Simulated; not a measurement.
# GeSiNH3O at 2 levels of theory: results, times and hardware

GeSiNH3O (SMILES [NH]1[SiH]2[O][GeH]12) has 7 atoms, and is taken here as neutral and with spin multiplicity 1. A run at the CCSD(T)/def2-TZVP level (165 basis functions) took 65 s, on 2 threads of an AMD EPYC 7R43 (Zen 3). Every run below took under five minutes.

Neighbour distances include: Ge–Si 2.68 Å, Ge–O 2.08 Å, Ge–N 2.14 Å, Si–O 1.59 Å. Single points, computed with an electronic-structure code. Each run used 2 threads of an AMD EPYC 7R43 (Zen 3).

| Method | Basis | Energy (hartree) | Correlation energy (hartree) | HOMO–LUMO gap (eV) | Dipole (D) | Wall time | Notes |
| --- | --- | --- | --- | --- | --- | --- | --- |
| PBE0 | def2-TZVPD (201 functions) | −2497.84719 | – | 4.60 | 3.73 | 8.4 s | also forces |
| CCSD(T) | def2-TZVP (165 functions) | −2496.28860 | −0.83672 | – | – | 65 s | 16 frozen orbitals |

No ratio is drawn from the two times, since the runs differ in settings.

The CCSD(T)/def2-TZVP run was launched with `dft run input.yaml --threads 2 --pin off --max-ram 4350MiB --events-out events.jsonl --progress --plain --runs-dir runs`.

Each time is the wall time of a single run on a shared host, where other jobs can slow it. The times of the program are those of a development build of December 2026. Unless noted, its times include a search for a lower state from other starts. Results belong to these settings; their convergence is not shown here.
